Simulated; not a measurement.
# The cost of calculations on Cs4H5

Cs4H5 has 9 atoms, and is taken here with a charge of −1 and with spin multiplicity 1. A run at the CCSD(T)/def2-TZVPD level (173 basis functions) finished in 89 s, on 4 threads of an Arm Neoverse V2, building on an earlier run.

Neighbour distances: Cs–Cs 4.31 to 5.26 Å, Cs–H 2.78 to 2.98 Å. Single points, computed with an electronic-structure code. Settings: def2-TZVPD (173 functions); no search from other starts; core potential; started from an earlier run. Each one ran with 4 threads of an Arm Neoverse V2.
- PBE-D4 (also forces): 3.8 s; energy −83.57578 hartree, HOMO–LUMO gap 1.27 eV
- r²SCAN-D4: 6.5 s; energy −83.58362 hartree, HOMO–LUMO gap 1.78 eV
- HSE06-D4: 4.4 s; energy −83.53945 hartree, HOMO–LUMO gap 1.91 eV
- PBE0-D4: 3.2 s; energy −83.54873 hartree, HOMO–LUMO gap 2.50 eV
- ωB97X-V: 19 s; energy −83.51014 hartree, HOMO–LUMO gap 5.31 eV
- CCSD(T) (no frozen orbitals): 89 s; energy −82.82812 hartree, correlation energy −0.61010 hartree

No ratio to PBE-D4 is drawn for the higher levels, since the runs differ in settings.

The CCSD(T) run was launched with `dft run in.yaml --threads 4 --pin off --events-out ev --progress --plain --max-ram 3916MiB`.

Times are wall-clock times, each measured once on a host shared with other jobs, which makes it rough. The program was a development build of December 2026, and later builds may differ in speed. Results belong to these settings; their convergence is not shown here.
